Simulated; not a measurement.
# Timings for Si2OClF: r²SCAN, MP2 and more

Si2OClF (SMILES F[Si][O+]=[Si]Cl) has 5 atoms, and is taken here with a charge of +1 and with spin multiplicity 2. A run at the MP2/def2-TZVPP level (188 basis functions) finished in 20 s, on 1 thread of an Intel Xeon 6975P-C (Granite Rapids). Every run below took under a minute.

Neighbour distances: Si–Cl 2.00 Å, Si–F 1.61 Å, Si–O 1.59 to 1.77 Å. Single points, run with an electronic-structure code. Settings: unrestricted. Hardware for each run: 1 thread of an Intel Xeon 6975P-C (Granite Rapids).
- PBE0 (def2-TZVPD, 212 functions; also forces): 13 s; energy −1213.61342 hartree
- MP2 (def2-TZVPP, 188 functions; 17 frozen orbitals): 20 s; energy −1212.46332 hartree, correlation energy −0.82756 hartree
- CCSD(T) (def2-SVP, 82 functions; 17 frozen orbitals): 10 s; energy −1211.71160 hartree, correlation energy −0.67822 hartree

No ratio to PBE0/def2-TZVPD is drawn for MP2/def2-TZVPP or CCSD(T)/def2-SVP, since the runs differ in settings.

Another geometry was used too. Neighbour distances: Si–Cl 1.95 Å, Si–F 1.60 Å, Si–O 1.57 to 1.72 Å. Single point, computed with an electronic-structure code. Settings: def2-SVP (82 functions); unrestricted; no search from other starts. r²SCAN-D4 took 2.5 s on 1 thread of an Intel Xeon 6975P-C (Granite Rapids). Result: energy −1213.42832 hartree.

The MP2/def2-TZVPP run was launched with `dft run input.yaml --threads 1 --pin off --max-ram 2610MiB --events-out events.jsonl --progress --plain --runs-dir runs`.

Times are wall-clock times, each measured once on a host shared with other jobs, which makes it rough. The program was a development build of December 2026, and later builds may differ in speed. Unless noted, its times include a search for a lower state from other starts. Results belong to these settings; their convergence is not shown here.
